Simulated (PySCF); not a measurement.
# What PBE and PBE0 cost for MgH2O

MgH2O has 4 atoms, and is taken here with a charge of +2 and with spin multiplicity 1. A run at the PBE0-D3(BJ)/def2-QZVPPD level (195 basis functions) finished in 2.5 s in PySCF, on 1 thread of an Arm Neoverse V1. Every run below took under ten seconds.

Neighbour distances: Mg–O 1.94 Å, O–H 0.98 Å. Single points, computed with PySCF 2.14.0 (with in-house routines). Settings: density fitting. Hardware for each run: 1 thread of an Arm Neoverse V1.

| Method | Basis | Energy (hartree) | HOMO–LUMO gap (eV) | Wall time |
| --- | --- | --- | --- | --- |
| OPBE | def2-TZVP (75 functions) | −275.74800 | 4.50 | 1.2 s |
| PBE-D3(BJ) | def2-TZVP (75 functions) | −275.61246 | 4.75 | 1.2 s |
| r²SCAN-D3(BJ) | def2-TZVP (75 functions) | −275.76231 | 6.53 | 2.3 s |
| HF | def2-TZVP (75 functions) | −275.01074 | 14.90 | 0.20 s |
| B3LYP-D3(BJ) | def2-TZVP (75 functions) | −275.84021 | 6.60 | 0.76 s |
| HSE06 | def2-TZVP (75 functions) | −275.65579 | 6.76 | 1.5 s |
| PBE0-D3(BJ) | def2-TZVP (75 functions) | −275.63627 | 7.53 | 0.76 s |
| PBE0-D3(BJ) | def2-QZVPPD (195 functions) | −275.65326 | 7.58 | 2.5 s |

No ratio to PBE-D3(BJ)/def2-TZVP is drawn for the higher levels, because of different settings or a very short run.

Times are wall-clock times, each measured once on a host shared with other jobs, which makes it rough. The results hold for the settings shown, and need not be converged.
